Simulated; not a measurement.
# How long does r²SCAN take for C3H3F2Li?

C3H3F2Li has 9 atoms, and is taken here as neutral and with spin multiplicity 1. A run at the r²SCAN-D4/def2-SVP level (94 basis functions) took 1.9 s, on 2 threads of an Arm Neoverse V1. Every run below took under ten seconds.

Neighbour distances include: C–F 1.42 to 1.50 Å, C–C 1.34 to 1.42 Å, Li–F 1.73 to 1.83 Å, Li–C 2.10 Å. Single points, computed with an electronic-structure code. Hardware for each run: 2 threads of an Arm Neoverse V1.
- r²SCAN-D4 (def2-SVP, 94 functions; no search from other starts): 1.9 s; energy −322.87864 hartree
- HF (STO-3G, 33 functions): 0.14 s; energy −317.33373 hartree

No cost ratio is given, since the runs differ in settings.

The r²SCAN-D4/def2-SVP run was launched with `dft run input.yaml --threads 2 --pin off --max-ram 4350MiB --events-out events.jsonl --progress --plain --runs-dir runs`.

Each time is the wall time of a single run on a shared host, where other jobs can slow it. The times of the program are those of a development build of December 2026. Unless noted, its times include a search for a lower state from other starts. The results hold for the settings shown, and need not be converged.
